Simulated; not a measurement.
The cost of calculations on B3F2

B3F2 has 5 atoms, and is taken here with a charge of −1 and with spin multiplicity 1. A run at the PBE0-D4/def2-TZVPD level (191 basis functions) needed 1.6 s, on 4 threads of an Arm Neoverse V1, building on an earlier run. Every run below took under ten seconds.

Neighbour distances: B–F 1.29 Å, B–B 1.52 Å. Single points, computed with an electronic-structure code. Settings: def2-TZVPD (191 functions); no search from other starts; started from an earlier run. Hardware for each run: 4 threads of an Arm Neoverse V1.

Method     Energy (hartree)  HOMO–LUMO gap (eV)  Wall time
PBE-D4     −274.08087        1.95                1.2 s
r²SCAN-D4  −274.24961        2.56                2.2 s
PBE0-D4    −274.08098        3.14                1.6 s

No ratio to PBE-D4 is drawn for r²SCAN-D4 or PBE0-D4, because of a start from an earlier run. The highest filled level lies above zero in at least one run, where the extra charge is then held only by the finite basis.

The PBE0-D4 run was launched with:
    dft run in.yaml --threads 4 --pin off --events-out ev --progress --plain --max-ram 3916MiB

Each time is the wall time of a single run on a shared host, where other jobs can slow it. The times of the program are those of a development build of December 2026. Results belong to these settings; their convergence is not shown here.
